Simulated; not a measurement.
# FeBr3: results and run times by method

FeBr3 has 4 atoms, and is taken here with a charge of −1 and with spin multiplicity 7, which need not be its ground state. A run at the PBE0-D4/def2-TZVPD level (219 basis functions) took 51 s, on 4 threads of an Arm Neoverse N1. Every run below took under a minute.

Neighbour distances: Fe–Br 2.28 Å. Single points, run with an electronic-structure code. Settings: def2-TZVPD (219 functions); unrestricted; no search from other starts. Each run used 4 threads of an Arm Neoverse N1.

| Method | Energy (hartree) | Wall time | Notes |
| --- | --- | --- | --- |
| PBE-D4 | −8984.95611 | 16 s | started from an earlier run |
| r²SCAN-D4 | −8986.28303 | 42 s | started from an earlier run |
| PBE0-D4 | −8985.21338 | 51 s |  |

No ratio to PBE-D4 is drawn for r²SCAN-D4 or PBE0-D4, because of different settings or a start from an earlier run. The highest filled level lies above zero in at least one run, where the extra charge is then held only by the finite basis.

The PBE0-D4 run was launched with `dft run in.yaml --threads 4 --pin off --events-out ev --progress --plain --max-ram 4787MiB`.

Times are wall-clock times, each measured once on a host shared with other jobs, which makes it rough. The times of the program are those of a development build of December 2026. The results hold for the settings shown, and need not be converged.
